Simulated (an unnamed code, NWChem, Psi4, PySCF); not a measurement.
# The cost of calculations on AuF

AuF has 2 atoms, and is taken here as neutral and with spin multiplicity 3, which need not be its ground state. A run at the CCSDT(Q)/def2-TZVPP level (87 basis functions) took 1.8 min in the unnamed code, on one NVIDIA H100 GPU and 2 threads of an AMD EPYC 7R13 (Zen 3).

Neighbour distances: Au–F 2.02 Å. Single points, computed with the unnamed code. Settings: def2-TZVPP (87 functions); unrestricted; core potential.

| Method | Energy (hartree) | Correlation energy (hartree) | Dipole (D) | Wall time | Hardware | Notes |
| --- | --- | --- | --- | --- | --- | --- |
| PBE | −235.46863 | – | – | 9.5 s | 1 thread, AMD EPYC 7R13 (Zen 3) |  |
| r²SCAN | −235.53664 | – | 2.22 | 18 s | 1 thread, AMD EPYC 7R13 (Zen 3) | also forces |
| HF | −234.19023 | – | – | 3.5 s | 1 thread, AMD EPYC 7R13 (Zen 3) |  |
| B3LYP | −235.56901 | – | – | 4.6 s | 1 thread, AMD EPYC 7R13 (Zen 3) |  |
| ωB97M-V | −235.40060 | – | 2.49 | 22 s | 1 thread, AMD EPYC 7R13 (Zen 3) | also forces |
| ωB97X-V | −235.44057 | – | – | 17 s | 1 thread, AMD EPYC 7R13 (Zen 3) |  |
| B2PLYP | −235.25452 | – | – | 5.5 s | 1 thread, AMD EPYC 7R13 (Zen 3) | 5 frozen orbitals |
| RPA@PBE | −235.01349 | −0.88270 | – | 16 s | 1 thread, AMD EPYC 7R13 (Zen 3) | 5 frozen orbitals |
| CCSD(T) | −234.79218 | −0.60195 | – | 13 s | 1 × NVIDIA H100 + 2 threads, AMD EPYC 7R13 (Zen 3) | 5 frozen orbitals; also forces |
| CCSDT(Q) | −234.79271 | −0.60247 | – | 1.8 min | 1 × NVIDIA H100 + 2 threads, AMD EPYC 7R13 (Zen 3) | 5 frozen orbitals |

No ratio to PBE is drawn for the higher levels, because of different hardware or settings or searches for a lower state. CCSDT(Q) lies 0.53 millihartree below CCSD(T).

Another geometry was used too. Neighbour distances: Au–F 1.94 Å. Single points, run with Psi4 1.11. Settings: def2-TZVPP (87 functions); unrestricted; core potential.

| Method | Energy (hartree) | Correlation energy (hartree) | Dipole (D) | Notes |
| --- | --- | --- | --- | --- |
| PBE | −235.46569 | – | 1.51 |  |
| r²SCAN | −235.53471 | – | 1.91 | also forces |
| HF | −234.19086 | – | 2.98 | also forces |
| PBE0 | −235.41390 | – | 2.09 | also forces |
| B2PLYP | −235.31876 | – | – | 1 frozen orbital; density fitting for correlation |
| MP2 | −235.00842 | −0.81756 | – | 1 frozen orbital |
| MP3 | −234.96911 | −0.77825 | – | 1 frozen orbital |
| CCSD | −234.98269 | −0.79183 | – | 1 frozen orbital |

No ratio to PBE is drawn for the higher levels, since the runs differ in hardware or settings. MP2 gives 103 % of the correlation energy of CCSD.

The geometry is the same as just above. Single points, run with NWChem 7.3.0. Settings: def2-TZVPP (87 functions); unrestricted; core potential.

| Method | Energy (hartree) | Correlation energy (hartree) | Dipole (D) | Notes |
| --- | --- | --- | --- | --- |
| PBE | −235.46205 | – | 1.04 |  |
| TPSS | −235.49043 | – | 1.13 |  |
| HF | −234.19086 | – | 2.98 |  |
| PBE0 | −235.40210 | – | 1.46 |  |
| B2PLYP | −235.31875 | – | – | 1 frozen orbital |
| MP2 | −235.00842 | −0.81756 | – | 1 frozen orbital |

The geometry is the same as just above. Single points, computed with PySCF 2.14.0. Settings: def2-TZVPP (87 functions); unrestricted; core potential. Hardware for each run: 1 thread of an Arm Neoverse V2.

| Method | Energy (hartree) | Correlation energy (hartree) | Dipole (D) | Notes |
| --- | --- | --- | --- | --- |
| PBE | −235.46569 | – | 1.51 |  |
| r²SCAN | −235.52989 | – | 1.20 |  |
| PBE0 | −235.40210 | – | 1.46 |  |
| B2PLYP | −235.30762 | – | – | 1 frozen orbital |
| CCSD(T) | −234.99520 | −0.82674 | – | 1 frozen orbital |

The CCSDT(Q) run was launched with `dft run in.yaml --threads 2 --pin off --events-out ev --progress --plain --max-ram 16896MiB --backend cuda --devices 0, --max-vram 18GiB`.

Each time is the wall time of a single run on a host shared with other jobs, which makes it rough. Other jobs may have used the GPU too. The times of the unnamed code are those of a development build of December 2026. Unless noted, its times include a search for a lower state from other starts. Results belong to these settings; their convergence is not shown here.
